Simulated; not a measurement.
# Timings for CH2F3O: PBE, CCSD(T) and more

CH2F3O (SMILES FC(F)F.[OH-]) has 7 atoms, and is taken here with a charge of −1 and with spin multiplicity 1. A run at the CCSD(T)/def2-TZVPPD level (231 basis functions) took 2.5 min, on 4 threads of an Arm Neoverse V2. Every run below took under five minutes.

Neighbour distances: C–F 1.32 to 1.33 Å, O–H 0.96 Å, C–H 1.10 Å. No bond of normal length joins HO and CHF3, which come within 3.05 Å. Single points, computed with an electronic-structure code. Hardware for each run: 4 threads of an Arm Neoverse V2.

| Method | Basis | Energy (hartree) | Correlation energy (hartree) | HOMO–LUMO gap (eV) | Wall time | Notes |
| --- | --- | --- | --- | --- | --- | --- |
| PBE-D4 | def2-TZVPPD (231 functions) | −413.82815 | – | – | 1.9 s |  |
| revPBE-D4 | def2-TZVPPD (231 functions) | −414.10576 | – | – | 2.0 s |  |
| B97M-V | def2-TZVPPD (231 functions) | −414.09106 | – | – | 5.5 s |  |
| r²SCAN-D4 | def2-TZVPPD (231 functions) | −414.04530 | – | – | 2.9 s |  |
| HF | STO-3G (27 functions) | −406.14787 | – | – | 0.10 s |  |
| B3LYP-D4 | def2-TZVPPD (231 functions) | −414.23733 | – | – | 2.3 s |  |
| HSE06-D4 | def2-TZVPPD (231 functions) | −413.79886 | – | – | 2.1 s |  |
| PBE0-D4 | def2-TZVPPD (231 functions) | −413.81632 | – | 2.67 | 2.1 s |  |
| B2PLYP | def2-TZVPPD (231 functions) | −413.99326 | – | – | 4.7 s | 5 frozen orbitals |
| MP2 | def2-QZVPPD (393 functions) | −413.65205 | −1.29772 | – | 11 s | 5 frozen orbitals |
| CCSD(T) | def2-TZVPPD (231 functions) | −413.57989 | −1.24204 | – | 2.5 min | 5 frozen orbitals |

With matching settings and hardware, PBE0-D4/def2-TZVPPD took about 1.1 times as long as PBE-D4/def2-TZVPPD, B2PLYP/def2-TZVPPD about 2.5 times and CCSD(T)/def2-TZVPPD about 82 times. No ratio to PBE-D4/def2-TZVPPD is drawn for MP2/def2-QZVPPD, since the runs differ in settings. The highest filled level lies above zero in at least one run, where the extra charge is then held only by the finite basis.

The CCSD(T)/def2-TZVPPD run was launched with `dft run in.yaml --threads 4 --pin off --events-out ev --progress --plain --max-ram 9574MiB`.

Each time is the wall time of a single run on a shared host, where other jobs can slow it. The program was a development build of December 2026, and later builds may differ in speed. Unless noted, its times include a search for a lower state from other starts. Results belong to these settings; their convergence is not shown here.
